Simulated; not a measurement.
# Timings for Ga9N10H26: PBE, RPA@PBE and more

Ga9N10H26 has 45 atoms, and is taken here with a charge of +1 and with spin multiplicity 1. A run at the RPA@PBE/def2-SVP level (558 basis functions) finished in 32 s, on one NVIDIA H100 GPU and 5 threads of an AMD EPYC 7R13 (Zen 3), building on an earlier run.

Neighbour distances: Ga–N 1.91 to 2.08 Å, Ga–H 1.55 to 1.59 Å, N–H 1.02 to 1.03 Å. Single points, computed with an electronic-structure code. Settings: no search from other starts. Each one ran with one NVIDIA H100 GPU and 5 threads of an AMD EPYC 7R13 (Zen 3).

| Method | Basis | Energy (hartree) | Correlation energy (hartree) | HOMO–LUMO gap (eV) | Wall time | Notes |
| --- | --- | --- | --- | --- | --- | --- |
| PBE-D4 | def2-TZVP (898 functions) | −17884.26807 | – | 4.78 | 17 s | density fitting; started from an earlier run |
| r²SCAN-D4 | def2-TZVP (898 functions) | −17887.18111 | – | 5.43 | 19 s | density fitting; started from an earlier run |
| HF | 6-31G (385 functions) | −17866.30578 | – | 12.42 | 20 s |  |
| BHLYP-D4 | def2-TZVP (898 functions) | −17887.09501 | – | 8.74 | 23 s | density fitting; started from an earlier run |
| PBE0-D4 | def2-TZVP (898 functions) | −17884.68108 | – | 6.85 | 24 s | density fitting; started from an earlier run; also forces |
| ωB97M-V | def2-mTZVP (592 functions) | −17886.30680 | – | – | 29 s | density fitting |
| MP2 | def2-SVP (558 functions) | −17870.41300 | −3.74360 | – | 22 s | 91 frozen orbitals; started from an earlier run |
| RPA@PBE | def2-SVP (558 functions) | −17871.94856 | −5.60975 | – | 32 s | 91 frozen orbitals; started from an earlier run |

No ratio to PBE-D4/def2-TZVP is drawn for the higher levels, because of different settings or a start from an earlier run. A busy host probably lengthened several of these runs.

The RPA@PBE/def2-SVP run was launched with `dft run in.yaml --threads 5 --pin off --events-out ev --progress --plain --max-ram 66560MiB --backend cuda --devices 0, --max-vram 37GiB`.

Times are wall-clock times, each measured once on a shared host, where other jobs can slow it. Other jobs may have used the GPU too. The program was a development build of December 2026, and later builds may differ in speed. Results belong to these settings; their convergence is not shown here.
